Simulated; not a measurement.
# NHCl at 14 levels of theory: results, times and hardware

NHCl has 3 atoms, and is taken here as neutral and with spin multiplicity 4, which need not be its ground state. A run at the CCSDT(Q)/cc-pVDZ level (37 basis functions) needed 11 s, on 1 thread of an AMD EPYC 7R13 (Zen 3). Every run below took under a minute.

Neighbour distances: Cl–H 1.37 Å. No bond of normal length joins HCl and N, which come within 1.59 Å. The geometry need not be a minimum. Single points, run with an electronic-structure code.

| Method | Basis | Energy (hartree) | Correlation energy (hartree) | Wall time | Hardware | Notes |
| --- | --- | --- | --- | --- | --- | --- |
| PBE | cc-pVDZ (37 functions) | −515.13112 | – | 0.48 s | 1 thread, AMD EPYC 7R13 (Zen 3) | unrestricted |
| revPBE | cc-pVDZ (37 functions) | −515.29269 | – | 0.48 s | 1 thread, AMD EPYC 7R13 (Zen 3) | unrestricted |
| r²SCAN | cc-pVDZ (37 functions) | −515.33848 | – | 0.97 s | 1 thread, AMD EPYC 7R13 (Zen 3) | unrestricted |
| HF | cc-pVDZ (37 functions) | −514.46060 | – | 0.24 s | 1 thread, AMD EPYC 7R13 (Zen 3) | unrestricted |
| B3LYP | cc-pVDZ (37 functions) | −515.40709 | – | 0.60 s | 1 thread, AMD EPYC 7R13 (Zen 3) | unrestricted |
| PBE0 | cc-pVDZ (37 functions) | −515.17968 | – | 0.66 s | 1 thread, AMD EPYC 7R13 (Zen 3) | unrestricted |
| ωB97M-V | cc-pVDZ (37 functions) | −515.34778 | – | 2.0 s | 1 thread, AMD EPYC 7R13 (Zen 3) | unrestricted |
| B2PLYP | cc-pVDZ (37 functions) | −515.19797 | – | 0.72 s | 1 thread, AMD EPYC 7R13 (Zen 3) | 6 frozen orbitals; unrestricted |
| RPA@PBE | cc-pVDZ (37 functions) | −514.84166 | −0.40003 | 0.75 s | 1 thread, AMD EPYC 7R13 (Zen 3) | 6 frozen orbitals; unrestricted |
| MRCISD+Q(5,5) | cc-pVDZ (37 functions) | −514.72087 | – | 1.8 s | 1 thread, AMD EPYC 7R13 (Zen 3) | frozen core; restricted open-shell |
| CCSD(T) | cc-pVDZ (37 functions) | −514.72038 | −0.25978 | 0.82 s | 1 thread, AMD EPYC 7R13 (Zen 3) | 6 frozen orbitals; unrestricted |
| CCSD(T) | cc-pVTZ (78 functions) | −514.83987 | −0.35323 | 2.4 s | 1 thread, AMD EPYC 7R13 (Zen 3) | 6 frozen orbitals; unrestricted |
| CCSDT(Q) | cc-pVDZ (37 functions) | −514.72121 | −0.26062 | 11 s | 1 thread, AMD EPYC 7R13 (Zen 3) | 6 frozen orbitals; unrestricted |
| CCSDTQ | 6-31G (24 functions) | −514.50267 | −0.09814 | 33 s | 1 × NVIDIA H100 + 2 threads, AMD EPYC 7R13 (Zen 3) | 6 frozen orbitals; unrestricted |
| full CI | 6-31G (24 functions) | −514.50260 | – | 24 s | 1 × NVIDIA H100 + 2 threads, AMD EPYC 7R13 (Zen 3) | 6 frozen orbitals; restricted open-shell |

No ratio to PBE/cc-pVDZ is drawn for the higher levels, because of different hardware or settings or searches for a lower state. CCSDT(Q)/cc-pVDZ lies 0.83 millihartree below CCSD(T)/cc-pVDZ.

The CCSDT(Q)/cc-pVDZ run was launched with `dft run in.yaml --threads 1 --pin off --events-out ev --progress --plain --max-ram 4096MiB --backend cpu`.

Times are wall-clock times, each measured once on a host shared with other jobs, which makes it rough. Other jobs may have used the GPU too. The times of the program are those of a development build of December 2026. Unless noted, its times include a search for a lower state from other starts. The results hold for the settings shown, and need not be converged.
